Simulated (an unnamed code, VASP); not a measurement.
# Timings for Ge65: PBEsol and HSE06

The system is a supercell of composition Ge65 with a charge of −2 per cell. A run at the HSE06 level (65 atoms, 1×1×1 shifted k mesh) took 41 s in the unnamed code, on one NVIDIA GB200 GPU and 8 threads of an Arm Neoverse V2.

Cell: 65 atoms, edges of 11.351 Å, angles of 90°, 22.50 Å³ per atom. Single point with forces, populations and analysis of states, computed with the unnamed code. Settings: plane waves to 420 eV with PAW; a 1×1×1 shifted k mesh; no spin polarisation; symmetry off. HSE06 took 41 s on one NVIDIA GB200 GPU and 8 threads of an Arm Neoverse V2. Result: largest force 0.223 eV/Å.

At one k point in this cell, the results of HSE06 may be off.

The cell is the same as above. Single point with forces and stress, run with VASP 6.6.1. Settings: plane waves to 410 eV with PAW (Ge_d); a 1×1×1 shifted k mesh; no spin polarisation; symmetry off. Result: largest force 0.050 eV/Å.

The HSE06 run was launched with `dft run in.yaml --threads 8 --pin off --max-ram 118750MiB --runs-dir r --events-out ev --progress --plain --backend cuda --devices 0, --max-vram 170GiB`.

Each time is the wall time of a single run on a host shared with other jobs, which makes it rough. Other jobs may have used the GPU too. The unnamed code was a development build of December 2026, and later builds may differ in speed. The results hold for the settings shown, and need not be converged.
